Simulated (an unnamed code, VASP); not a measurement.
# What PBE and HSE06 cost for YSe

The system is a crystal of composition YSe. A run at the HSE06 level (2 atoms, 5×5×5 k mesh) needed 27 s in the unnamed code, on 1 thread of an Arm Neoverse V1.

Cell: 2 atoms, space group Fm-3m, edges of 4.033 Å, angles of 60°, 23.19 Å³ per atom. Single points with forces and stress, computed with the unnamed code. Settings: no spin polarisation.

| Method | Basis | k mesh | Gap (eV) | Pressure (GPa) | Wall time | Hardware |
| --- | --- | --- | --- | --- | --- | --- |
| PBE | all-electron LAPW | 5×5×5 | none | 3.0 | 3.1 s | 1 thread, Intel Xeon Platinum 8259CL (Cascade Lake) |
| r²SCAN | PAW, 500 eV | 6×6×6 | none | 2.6 | 3.0 s | 1 thread, Arm Neoverse V2 |
| HSE06 | PAW, 420 eV | 5×5×5 | none | 1.6 | 27 s | 1 thread, Arm Neoverse V1 |

No ratio to PBE is drawn for r²SCAN or HSE06, since the runs differ in hardware and settings.

The starting cell is the same as above. Relaxations of cell and atoms, run with VASP 6.6.1. Settings: plane waves to 600 eV with PAW (Se, Y_sv); no spin polarisation.

| Method | k mesh | Relaxed volume (Å³/atom) | Gap (eV) | Hardware |
| --- | --- | --- | --- | --- |
| LDA | 14×14×14 | 22.51 | none | 1 MPI rank, Intel Xeon Platinum 8375C (Ice Lake) |
| r²SCAN | 12×12×12 | 23.87 | none | 1 MPI rank, Intel Xeon Platinum 8259CL (Cascade Lake) |

The HSE06 run was launched with `dft run input.yaml --threads 1 --pin off --max-ram 2560MiB --backend cpu --events-out ev --progress --plain --runs-dir out`.

Times are wall-clock times, each measured once on a shared host, where other jobs can slow it. The unnamed code was a development build of December 2026, and later builds may differ in speed. Results belong to these settings; their convergence is not shown here.
